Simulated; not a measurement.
# CH5FN2 at 2 levels of theory: results, times and hardware

CH5FN2 (SMILES N[C-]([NH3+])F) has 9 atoms, and is taken here as neutral and with spin multiplicity 1. A run at the r²SCAN-D4/def2-SVP level (81 basis functions) took 1.1 s, on 2 threads of an Arm Neoverse V1.

Neighbour distances: C–F 1.45 Å, C–N 1.41 to 1.62 Å, N–H 1.01 to 1.03 Å. Single points, run with an electronic-structure code. Each run used 2 threads of an Arm Neoverse V1.
- r²SCAN-D4 (def2-SVP, 81 functions; no search from other starts): 1.1 s; energy −250.04488 hartree
- HF (STO-3G, 25 functions): 0.10 s; energy −245.68551 hartree

No ratio is drawn from the two times, since the runs differ in settings.

The r²SCAN-D4/def2-SVP run was launched with `dft run input.yaml --threads 2 --pin off --max-ram 4350MiB --events-out events.jsonl --progress --plain --runs-dir runs`.

Times are wall-clock times, each measured once on a host shared with other jobs, which makes it rough. The program was a development build of December 2026, and later builds may differ in speed. Unless noted, its times include a search for a lower state from other starts. Results belong to these settings; their convergence is not shown here.
